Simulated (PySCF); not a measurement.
# CH6BrClSi2 at 2 levels of theory: results, times and hardware

CH6BrClSi2 (SMILES [SiH3][SiH](Br)CCl) has 11 atoms, and is taken here as neutral and with spin multiplicity 1. A TDDFT calculation at the PBE0/def2-SVPD level (184 basis functions) finished in 28 s in PySCF, on 1 thread of an Arm Neoverse V1. Every run below took under a minute.

Neighbour distances include: Si–Br 2.25 Å, Si–Si 2.32 Å, C–Cl 1.79 Å, Si–C 1.91 Å. TDDFT calculation with polarisability and fields on a grid, computed with PySCF 2.14.0 (with in-house routines). Settings: def2-SVPD (184 functions); density fitting. PBE0 (6 singlets and 2 triplets) took 28 s on 1 thread of an Arm Neoverse V1. Result: lowest singlet excitation 5.92 eV, HOMO–LUMO gap 7.19 eV.

Another geometry was used too. Neighbour distances include: Si–Br 2.19 Å, Si–Si 2.63 Å, C–Cl 1.80 Å, Si–C 1.91 Å. Single point, run with PySCF 2.14.0 (with in-house routines). Settings: def2-TZVP (226 functions); density fitting. ωB97X-D3(BJ) took 58 s on 1 thread of an Intel Xeon at 2.5 GHz. Result: energy −3655.12590 hartree, HOMO–LUMO gap 10.13 eV, dipole 0.94 D.

Each time is the wall time of a single run on a shared host, where other jobs can slow it. Results belong to these settings; their convergence is not shown here.
